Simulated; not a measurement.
# How long does CCSD(T) take for ZnHF?

ZnHF (SMILES [F][ZnH]) has 3 atoms, and is taken here as neutral and with spin multiplicity 1. A run at the CCSD(T)/def2-QZVPP level (187 basis functions) finished in 3.8 s, on one NVIDIA H100 GPU and 2 threads of an AMD EPYC 7R13 (Zen 3). Every run below took under five minutes.

Neighbour distances: Zn–F 1.75 Å, Zn–H 1.51 Å. The geometry need not be a minimum. Single points, computed with an electronic-structure code.

| Method | Basis | Energy (hartree) | Correlation energy (hartree) | HOMO–LUMO gap (eV) | Wall time | Hardware | Notes |
| --- | --- | --- | --- | --- | --- | --- | --- |
| LDA | def2-TZVPP (109 functions) | −1876.36770 | – | – | 0.25 s | 8 threads, Arm Neoverse V1 |  |
| PBE-D4 | def2-TZVPP (109 functions) | −1879.54421 | – | – | 0.30 s | 8 threads, Arm Neoverse V1 |  |
| B97M-V | def2-TZVPP (109 functions) | −1879.51454 | – | – | 0.80 s | 8 threads, Arm Neoverse V1 |  |
| r²SCAN-D4 | def2-TZVPP (109 functions) | −1879.85101 | – | – | 0.75 s | 8 threads, Arm Neoverse V1 |  |
| B3LYP-D4 | def2-TZVPP (109 functions) | −1879.96214 | – | – | 0.40 s | 8 threads, Arm Neoverse V1 |  |
| PBE0-D4 | def2-TZVPP (109 functions) | −1879.55918 | – | 9.18 | 0.35 s | 8 threads, Arm Neoverse V1 |  |
| ωB97M-V | def2-TZVPP (109 functions) | −1879.78097 | – | – | 0.95 s | 8 threads, Arm Neoverse V1 |  |
| B2PLYP | def2-TZVPP (109 functions) | −1879.57443 | – | – | 0.60 s | 8 threads, Arm Neoverse V1 | 10 frozen orbitals |
| MP2 | def2-QZVPP (187 functions) | −1878.76400 | −0.82968 | – | 1.1 s | 8 threads, Arm Neoverse V1 | 10 frozen orbitals |
| RPA@PBE | def2-TZVPP (109 functions) | −1878.86699 | −1.03566 | – | 0.55 s | 8 threads, Arm Neoverse V1 | 10 frozen orbitals |
| CCSD(T) | def2-TZVPP (109 functions) | −1878.63274 | −0.74615 | – | 0.95 s | 8 threads, Arm Neoverse V1 | 10 frozen orbitals |
| CCSD(T) | def2-QZVPP (187 functions) | −1878.74145 | −0.80713 | – | 3.8 s | 1 × NVIDIA H100 + 2 threads, AMD EPYC 7R13 (Zen 3) | 10 frozen orbitals |

No ratio to PBE-D4/def2-TZVPP is drawn for the higher levels, because of different hardware or settings or a very short run. MP2/def2-QZVPP gives 103 % of the correlation energy of CCSD(T)/def2-QZVPP.

Another geometry was used too. Neighbour distances: Zn–F 1.67 Å, Zn–H 1.45 Å. Single points, computed with an electronic-structure code. Settings: STO-3G (24 functions). Each one ran with 1 thread of an Arm Neoverse V2.

| Method | Energy (hartree) | Wall time | Notes |
| --- | --- | --- | --- |
| PBE | −1857.18710 | 17 s |  |
| HF | −1855.83605 | 0.18 s |  |
| full CI | −1856.08538 | 85 s | 6 frozen orbitals |

No ratio to PBE is drawn for full CI, since the runs differ in settings.

The CCSD(T)/def2-QZVPP run was launched with `dft run in.yaml --threads 2 --pin off --events-out ev --progress --plain --max-ram 32768MiB --backend cuda --devices 0, --max-vram 18GiB`.

Times are wall-clock times, each measured once on a shared host, where other jobs can slow it. Other jobs may have used the GPU too. The program was a development build of December 2026, and later builds may differ in speed. Unless noted, its times include a search for a lower state from other starts. Results belong to these settings; their convergence is not shown here.
